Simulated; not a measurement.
# What HF and r²SCAN cost for AlGeSbH3F

AlGeSbH3F has 7 atoms, and is taken here as neutral and with spin multiplicity 1. A run at the r²SCAN-D4/def2-SVP level (105 basis functions) needed 1.4 s, on 2 threads of an Intel Xeon Platinum 8375C (Ice Lake).

Neighbour distances include: Ge–Sb 2.52 Å, Al–Sb 2.89 Å, Al–Ge 2.53 Å, Al–F 1.66 Å. Single points, run with an electronic-structure code. Each one ran with 2 threads of an Intel Xeon Platinum 8375C (Ice Lake).
- r²SCAN-D4 (def2-SVP, 105 functions; no search from other starts; core potential): 1.4 s; energy −2660.98985 hartree, HOMO–LUMO gap 2.17 eV
- HF (STO-3G, 62 functions): 0.58 s; energy −8641.87190 hartree

No cost ratio is given, since the runs differ in settings.

The r²SCAN-D4/def2-SVP run was launched with `dft run input.yaml --threads 2 --pin off --max-ram 4350MiB --events-out events.jsonl --progress --plain --runs-dir runs`.

Times are wall-clock times, each measured once on a shared host, where other jobs can slow it. The program was a development build of December 2026, and later builds may differ in speed. Unless noted, its times include a search for a lower state from other starts. The results hold for the settings shown, and need not be converged.
